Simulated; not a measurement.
# The cost of calculations on Si2H4S

Si2H4S has 7 atoms, and is taken here as neutral and with spin multiplicity 1. A run at the CCSD(T)/def2-TZVPP level (182 basis functions) finished in 15 s, on 4 threads of an Intel Xeon at 2.7 GHz.

Neighbour distances: Si–S 1.95 Å, Si–Si 2.35 Å, Si–H 1.48 to 1.49 Å. The geometry need not be a minimum. Single points, computed with an electronic-structure code. Hardware for each run: 4 threads of an Intel Xeon at 2.7 GHz.

| Method | Basis | Energy (hartree) | Correlation energy (hartree) | HOMO–LUMO gap (eV) | Wall time | Notes |
| --- | --- | --- | --- | --- | --- | --- |
| LDA | def2-TZVPP (182 functions) | −975.88854 | – | – | 0.91 s |  |
| PBE-D4 | def2-TZVPP (182 functions) | −979.14270 | – | – | 1.1 s |  |
| B97M-V | def2-TZVPP (182 functions) | −979.36449 | – | – | 3.5 s |  |
| r²SCAN-D4 | def2-TZVPP (182 functions) | −979.53084 | – | – | 2.1 s |  |
| B3LYP-D4 | def2-TZVPP (182 functions) | −979.68508 | – | – | 1.6 s |  |
| PBE0-D4 | def2-TZVPP (182 functions) | −979.23030 | – | 4.14 | 1.7 s |  |
| ωB97M-V | def2-TZVPP (182 functions) | −979.53492 | – | – | 3.9 s |  |
| B2PLYP | def2-TZVPP (182 functions) | −979.23945 | – | – | 2.9 s | 15 frozen orbitals |
| MP2 | def2-QZVPP (330 functions) | −978.23039 | −0.44304 | – | 9.5 s | 15 frozen orbitals |
| RPA@PBE | def2-TZVPP (182 functions) | −978.47688 | −0.76639 | – | 2.8 s | 15 frozen orbitals |
| CCSD(T) | def2-TZVPP (182 functions) | −978.23959 | −0.48102 | – | 15 s | 15 frozen orbitals |

With matching settings and hardware, B2PLYP/def2-TZVPP took about 2.8 times as long as PBE-D4/def2-TZVPP, RPA@PBE/def2-TZVPP about 2.6 times and CCSD(T)/def2-TZVPP about 14 times. No ratio to PBE-D4/def2-TZVPP is drawn for MP2/def2-QZVPP, since the runs differ in settings.

The CCSD(T)/def2-TZVPP run was launched with `dft run in.yaml --threads 4 --pin off --events-out ev --progress --plain --max-ram 9574MiB`.

Each time is the wall time of a single run on a host shared with other jobs, which makes it rough. The program was a development build of December 2026, and later builds may differ in speed. Unless noted, its times include a search for a lower state from other starts. The results hold for the settings shown, and need not be converged.
